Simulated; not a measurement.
# Timings for CH4NSi: PBE, CCSD(T) and more

CH4NSi (SMILES C=[Si+]N) has 7 atoms, and is taken here with a charge of +1 and with spin multiplicity 1. A run at the CCSD(T)/def2-TZVPP level (160 basis functions) needed 12 s, on 2 threads of an Arm Neoverse V2. Every run below took under five minutes.

Neighbour distances: Si–N 1.64 Å, Si–C 1.72 Å, N–H 1.01 Å, C–H 1.09 Å. Single points, computed with an electronic-structure code. Settings: def2-TZVPP (160 functions). Each one ran with 2 threads of an Arm Neoverse V2.

| Method | Energy (hartree) | Correlation energy (hartree) | HOMO–LUMO gap (eV) | Wall time | Notes |
| --- | --- | --- | --- | --- | --- |
| PBE-D4 | −384.19962 | – | – | 1.0 s |  |
| r²SCAN-D4 | −384.37948 | – | – | 1.9 s |  |
| B3LYP-D4 | −384.49265 | – | – | 1.4 s |  |
| PBE0-D4 | −384.22612 | – | 4.19 | 1.4 s |  |
| ωB97M-V | −384.39826 | – | – | 4.4 s |  |
| CCSD(T) | −383.82432 | −0.52458 | – | 12 s | 7 frozen orbitals |

With matching settings and hardware, r²SCAN-D4 took about 1.9 times as long as PBE-D4, ωB97M-V about 4.4 times and CCSD(T) about 12 times.

Neighbour distances at the start: Si–N 1.67 Å, Si–C 1.74 Å, N–H 1.03 Å, C–H 1.11 Å. Geometry optimisations, run with an electronic-structure code. Settings: def2-TZVP (123 functions). Hardware for each run: 1 thread of an Arm Neoverse N1.

| Method | Energy (hartree) | Wall time |
| --- | --- | --- |
| r²SCAN-D4 | −384.37681 | 62 s |
| PBE0-D4 | −384.22361 | 46 s |

No cost ratio is given, because of possibly different numbers of steps.

The CCSD(T)/def2-TZVPP run was launched with `dft run in.yaml --threads 2 --pin off --events-out ev --progress --plain --max-ram 4352MiB`.

Each time is the wall time of a single run on a host shared with other jobs, which makes it rough. The program was a development build of December 2026, and later builds may differ in speed. Unless noted, its times include a search for a lower state from other starts. The results hold for the settings shown, and need not be converged.
